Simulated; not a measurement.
How long does HSE06 take for LiSi15C16?

The system is a supercell of composition LiSi15C16 with a charge of +1 per cell. A run at the HSE06 level (32 atoms, 1×1×1 shifted k mesh) took 13 s, on 8 threads of an Intel Xeon Platinum 8259CL (Cascade Lake), building on an earlier run. Every run below took under a minute.

Cell: 32 atoms, edges of 6.188, 6.188 and 10.129 Å, angles of 90°, 90° and 120°, 10.50 Å³ per atom. Single points with forces, computed with an electronic-structure code. Settings: a 1×1×1 shifted k mesh; no spin polarisation. Each one ran with 8 threads of an Intel Xeon Platinum 8259CL (Cascade Lake).

Method  Basis                         Gap (eV)  Largest force (eV/Å)  Wall time  Notes
LDA     PAW (an earlier set), 420 eV  0.63      0.175                 1.7 s
PBE     PAW (an earlier set), 550 eV  0.65      0.010                 1.9 s
r²SCAN  PAW (an earlier set), 500 eV  0.72      0.142                 3.4 s
HSE06   PAW (an earlier set), 420 eV  –         0.394                 13 s       started from an earlier run; also populations and analysis of states

No ratio to PBE is drawn for r²SCAN or HSE06, since the runs differ in settings. At one k point in this cell, the results of HSE06 may be off.

The HSE06 run was launched with:
    dft run input.yaml --threads 8 --pin off --max-ram 18841MiB --backend cpu --events-out ev --progress --plain --runs-dir out

Each time is the wall time of a single run on a shared host, where other jobs can slow it. The program was a development build of December 2026, and later builds may differ in speed. Gaps lie between the cell's highest filled and lowest empty level on the k mesh. The 1×1×1 mesh is coarse, and a denser one would cost more. Results belong to these settings; their convergence is not shown here.
